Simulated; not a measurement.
# The cost of calculations on NbB

NbB has 2 atoms, and is taken here with a charge of +1 and with spin multiplicity 2. A run at the CCSDTQ/def2-SVP level (45 basis functions) finished in 46 s, on one NVIDIA H100 GPU and 2 threads of an AMD EPYC 7R13 (Zen 3).

Neighbour distances: Nb–B 1.76 Å. Single points, run with an electronic-structure code. Settings: def2-SVP (45 functions); core potential.

| Method | Energy (hartree) | Correlation energy (hartree) | Wall time | Hardware | Notes |
| --- | --- | --- | --- | --- | --- |
| PBE | −81.25356 | – | 15 s | 1 thread, AMD EPYC 7R13 (Zen 3) | unrestricted |
| r²SCAN | −81.28130 | – | 33 s | 1 thread, AMD EPYC 7R13 (Zen 3) | unrestricted; also forces |
| HF | −80.56647 | – | 4.7 s | 1 thread, AMD EPYC 7R13 (Zen 3) | unrestricted |
| B3LYP | −81.29477 | – | 6.5 s | 1 thread, AMD EPYC 7R13 (Zen 3) | unrestricted |
| BHLYP | −81.16059 | – | 7.5 s | 1 thread, AMD EPYC 7R13 (Zen 3) | unrestricted |
| ωB97M-V | −81.17804 | – | 11 s | 1 thread, AMD EPYC 7R13 (Zen 3) | unrestricted; also forces |
| B2PLYP | −81.07614 | – | 11 s | 1 thread, AMD EPYC 7R13 (Zen 3) | 5 frozen orbitals; unrestricted |
| RPA@PBE | −80.83352 | −0.29605 | 16 s | 1 thread, AMD EPYC 7R13 (Zen 3) | 5 frozen orbitals; unrestricted |
| CCSD(T) | −80.74827 | −0.19957 | 13 s | 1 thread, AMD EPYC 7R13 (Zen 3) | 5 frozen orbitals; restricted open-shell; also forces |
| CCSDT(Q) | −80.75137 | −0.20268 | 33 s | 1 thread, AMD EPYC 7R13 (Zen 3) | 5 frozen orbitals; restricted open-shell |
| CCSDTQ | −80.75139 | −0.20269 | 46 s | 1 × NVIDIA H100 + 2 threads, AMD EPYC 7R13 (Zen 3) | 5 frozen orbitals; restricted open-shell |

No ratio to PBE is drawn for the higher levels, because of different hardware or settings or searches for a lower state. ⟨S²⟩ of the unrestricted determinant reaches 1.88, against 0.75 for a pure spin state. CCSDTQ lies 3.12 millihartree below CCSD(T). The T1 diagnostic reaches 0.049, so coupled cluster is less dependable here than usual.

The CCSDTQ run was launched with `dft run in.yaml --threads 2 --pin off --events-out ev --progress --plain --max-ram 16896MiB --backend cuda --devices 0, --max-vram 18GiB`.

Each time is the wall time of a single run on a shared host, where other jobs can slow it. Other jobs may have used the GPU too. The times of the program are those of a development build of December 2026. Unless noted, its times include a search for a lower state from other starts. Results belong to these settings; their convergence is not shown here.
